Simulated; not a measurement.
The cost of calculations on C2H6Cl2Sn

C2H6Cl2Sn has 11 atoms, and is taken here as neutral and with spin multiplicity 1. A run at the r²SCAN-D4/def2-SVP level (120 basis functions) took 1.6 s, on 2 threads of an Intel Xeon Platinum 8488C (Sapphire Rapids). Every run below took under ten seconds.

Neighbour distances: Sn–Cl 2.36 Å, Sn–C 2.32 Å, C–Cl 1.80 Å, C–H 1.08 to 1.09 Å. No bond of normal length joins CH2Cl2Sn and CH4, which come within 3.04 Å. Single points, computed with an electronic-structure code. Each one ran with 2 threads of an Intel Xeon Platinum 8488C (Sapphire Rapids).

Method     Basis                     Energy (hartree)  Wall time  Notes
r²SCAN-D4  def2-SVP (120 functions)  −1214.18061       1.6 s      no search from other starts; core potential
HF         STO-3G (61 functions)     −6950.80410       0.52 s

No ratio is drawn from the two times, since the runs differ in settings.

The r²SCAN-D4/def2-SVP run was launched with:
    dft run input.yaml --threads 2 --pin off --max-ram 4350MiB --events-out events.jsonl --progress --plain --runs-dir runs

Times are wall-clock times, each measured once on a shared host, where other jobs can slow it. The times of the program are those of a development build of December 2026. Unless noted, its times include a search for a lower state from other starts. Results belong to these settings; their convergence is not shown here.
